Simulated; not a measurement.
# Timings for CH5NZn: BLYP, CCSD(T) and more

CH5NZn (SMILES C[NH][ZnH]) has 8 atoms, and is taken here as neutral and with spin multiplicity 1. A run at the CCSD(T)/def2-TZVPP level (196 basis functions) finished in 36 s, on 2 threads of an Intel Xeon Platinum 8581C (Emerald Rapids). Every run below took under a minute.

Neighbour distances include: Zn–N 1.81 Å, C–N 1.44 Å, Zn–H 1.52 Å, N–H 1.01 Å. Single points, computed with an electronic-structure code. Each one ran with 2 threads of an Intel Xeon Platinum 8581C (Emerald Rapids).

| Method | Basis | Energy (hartree) | Correlation energy (hartree) | HOMO–LUMO gap (eV) | Dipole (D) | Wall time | Notes |
| --- | --- | --- | --- | --- | --- | --- | --- |
| BLYP-D4 | def2-TZVPP (196 functions) | −1875.33436 | – | 3.63 | – | 1.1 s |  |
| revPBE-D4 | def2-TZVPP (196 functions) | −1875.14773 | – | 3.73 | – | 1.1 s |  |
| B97M-V | def2-TZVPP (196 functions) | −1874.91604 | – | 4.04 | – | 4.1 s |  |
| r²SCAN-D4 | def2-TZVPP (196 functions) | −1875.21059 | – | 4.33 | 0.66 | 2.2 s | also forces |
| HSE06-D4 | def2-TZVPP (196 functions) | −1874.91150 | – | 4.93 | – | 1.8 s |  |
| PBE0-D4 | def2-TZVPP (196 functions) | −1874.91909 | – | 5.68 | – | 1.6 s |  |
| ωB97X-V | def2-TZVPP (196 functions) | −1875.08279 | – | 9.79 | – | 3.9 s |  |
| B2PLYP | def2-TZVPP (196 functions) | −1874.91759 | – | – | – | 3.0 s | 11 frozen orbitals |
| MP2 | def2-QZVPP (364 functions) | −1874.06453 | −0.97610 | – | – | 12 s | 11 frozen orbitals |
| RPA@PBE | def2-TZVPP (196 functions) | −1874.29442 | −1.31270 | – | – | 2.9 s | 11 frozen orbitals |
| CCSD(T) | def2-TZVPP (196 functions) | −1873.96117 | −0.91946 | – | – | 36 s | 11 frozen orbitals |

With matching settings and hardware, B2PLYP/def2-TZVPP took about 2.7 times as long as BLYP-D4/def2-TZVPP, RPA@PBE/def2-TZVPP about 2.6 times and CCSD(T)/def2-TZVPP about 33 times. No ratio to BLYP-D4/def2-TZVPP is drawn for r²SCAN-D4/def2-TZVPP or MP2/def2-QZVPP, since the runs differ in settings.

The CCSD(T)/def2-TZVPP run was launched with `dft run in.yaml --threads 2 --pin off --events-out ev --progress --plain --max-ram 4352MiB`.

Each time is the wall time of a single run on a host shared with other jobs, which makes it rough. The times of the program are those of a development build of December 2026. Unless noted, its times include a search for a lower state from other starts. Results belong to these settings; their convergence is not shown here.
